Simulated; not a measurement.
# CH3BClIn at 2 levels of theory: results, times and hardware

CH3BClIn has 7 atoms, and is taken here as neutral and with spin multiplicity 1. A run at the r²SCAN-D4/def2-SVP level (87 basis functions) finished in 3.9 s, on 1 thread of an Arm Neoverse V1.

Neighbour distances include: In–Cl 1.79 Å, In–C 1.57 Å, In–B 1.51 Å, C–Cl 2.07 Å. Single points, computed with an electronic-structure code. Hardware for each run: 1 thread of an Arm Neoverse V1.
- r²SCAN-D4 (def2-SVP, 87 functions; no search from other starts; core potential): 3.9 s; energy −713.40213 hartree
- HF (STO-3G, 49 functions): 2.5 s; energy −6199.49983 hartree

No ratio is drawn from the two times, since the runs differ in settings.

The r²SCAN-D4/def2-SVP run was launched with `dft run input.yaml --threads 1 --pin off --max-ram 2610MiB --events-out events.jsonl --progress --plain --runs-dir runs`.

Times are wall-clock times, each measured once on a host shared with other jobs, which makes it rough. The times of the program are those of a development build of December 2026. Unless noted, its times include a search for a lower state from other starts. The results hold for the settings shown, and need not be converged.
